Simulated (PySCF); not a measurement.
# The cost of calculations on C4H6F2O

C4H6F2O (SMILES C=C(CF)OCF) has 13 atoms, and is taken here as neutral and with spin multiplicity 1. An NMR calculation at the B3LYP/pcSseg-1 level (149 basis functions) took 12 s in PySCF, on 1 thread of an Arm Neoverse V2.

Neighbour distances: C–F 1.36 Å, C–O 1.36 to 1.38 Å, C–C 1.33 to 1.50 Å, C–H 1.09 to 1.11 Å. NMR calculations, run with PySCF 2.14.0 (with in-house routines). Settings: pcSseg-1 (149 functions); density fitting. Each run used 1 thread of an Arm Neoverse V2.
- B97-D: 17 s; mean C shielding 71.9 ppm, mean H shielding 26.35 ppm, HOMO–LUMO gap 5.46 eV
- KT2: 18 s; mean C shielding 77.9 ppm, mean H shielding 26.16 ppm, HOMO–LUMO gap 5.48 eV
- B3LYP: 12 s; mean C shielding 68.8 ppm, mean H shielding 26.37 ppm, HOMO–LUMO gap 7.17 eV
- BHandHLYP: 11 s; mean C shielding 75.0 ppm, mean H shielding 26.49 ppm, HOMO–LUMO gap 9.83 eV
- PBE0: 12 s; mean C shielding 75.1 ppm, mean H shielding 26.24 ppm, HOMO–LUMO gap 7.64 eV

On like hardware and at like settings, PBE0 took about 0.70 times as long as B97-D. A ratio under one can come from fewer iterations or a quieter host.

Times are wall-clock times, each measured once on a shared host, where other jobs can slow it. Results belong to these settings; their convergence is not shown here.
